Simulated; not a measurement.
The cost of calculations on Li6H7

Li6H7 has 13 atoms, and is taken here as neutral and with spin multiplicity 2. A run at the CCSD(T)/def2-TZVP level (126 basis functions) needed 51 s, on 2 threads of an Arm Neoverse V2, building on an earlier run. Every run below took under a minute.

Neighbour distances: Li–Li 2.45 to 2.83 Å, Li–H 1.79 to 1.98 Å, H–H 0.75 Å. No bond of normal length joins Li6H5 and H2, which come within 2.04 Å. Single points, computed with an electronic-structure code. Settings: unrestricted; no search from other starts. Each one ran with 2 threads of an Arm Neoverse V2.

Method      Basis                      Energy (hartree)  Correlation energy (hartree)  Wall time  Notes
LDA         def2-TZVP (126 functions)  −48.43814         –                             1.4 s      started from an earlier run
PBE-D4      def2-TZVP (126 functions)  −49.20261         –                             2.6 s      started from an earlier run
r²SCAN-D4   def2-TZVP (126 functions)  −49.32492         –                             6.0 s      started from an earlier run
HF          6-31G (68 functions)       −48.75618         –                             0.45 s
B3LYP-D4    def2-TZVP (126 functions)  −49.44421         –                             3.0 s      started from an earlier run
HSE06-D4    def2-TZVP (126 functions)  −49.23023         –                             3.1 s      started from an earlier run
r²SCANh-D4  def2-TZVP (126 functions)  −49.32404         –                             6.0 s      started from an earlier run
RPA@PBE     def2-TZVP (126 functions)  −49.53663         −0.77103                      4.2 s      no frozen orbitals; started from an earlier run
CCSD(T)     def2-TZVP (126 functions)  −49.20550         −0.41293                      51 s       no frozen orbitals; started from an earlier run

No ratio to PBE-D4/def2-TZVP is drawn for the higher levels, because of different settings or a start from an earlier run.

The CCSD(T)/def2-TZVP run was launched with:
    dft run in.yaml --threads 2 --pin off --events-out ev --progress --plain --max-ram 4352MiB

Each time is the wall time of a single run on a host shared with other jobs, which makes it rough. The times of the program are those of a development build of December 2026. The results hold for the settings shown, and need not be converged.
